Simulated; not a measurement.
# C2H6BLi at 3 levels of theory: results, times and hardware

C2H6BLi has 10 atoms, and is taken here as neutral and with spin multiplicity 1. A geometry optimisation at the PBE0-D4/def2-TZVP level (143 basis functions) took 36 s, on 2 threads of an Arm Neoverse V1. Every run below took under a minute.

Neighbour distances include: C–C 1.53 Å, B–C 1.60 Å, Li–C 2.41 Å, Li–B 1.98 Å. Single points, computed with an electronic-structure code. Each one ran with 1 thread of an Intel Xeon at 2.5 GHz (Skylake/Cascade Lake).
- r²SCAN-D4 (def2-SVP, 81 functions; no search from other starts): 3.9 s; energy −111.94650 hartree
- HF (STO-3G, 26 functions): 0.39 s; energy −109.93376 hartree

No cost ratio is given, since the runs differ in settings.

Neighbour distances at the start include: C–C 1.53 Å, B–C 1.60 Å, Li–C 2.40 Å, Li–B 1.98 Å. Geometry optimisation, computed with an electronic-structure code. Settings: def2-TZVP (143 functions). PBE0-D4 took 36 s on 2 threads of an Arm Neoverse V1. Result: energy −112.00404 hartree, dipole 4.65 D.

The PBE0-D4/def2-TZVP run was launched with `dft run in.yaml --threads 2 --pin off --events-out ev --progress --plain --max-ram 4352MiB`.

Times are wall-clock times, each measured once on a host shared with other jobs, which makes it rough. The program was a development build of December 2026, and later builds may differ in speed. Unless noted, its times include a search for a lower state from other starts. The results hold for the settings shown, and need not be converged.
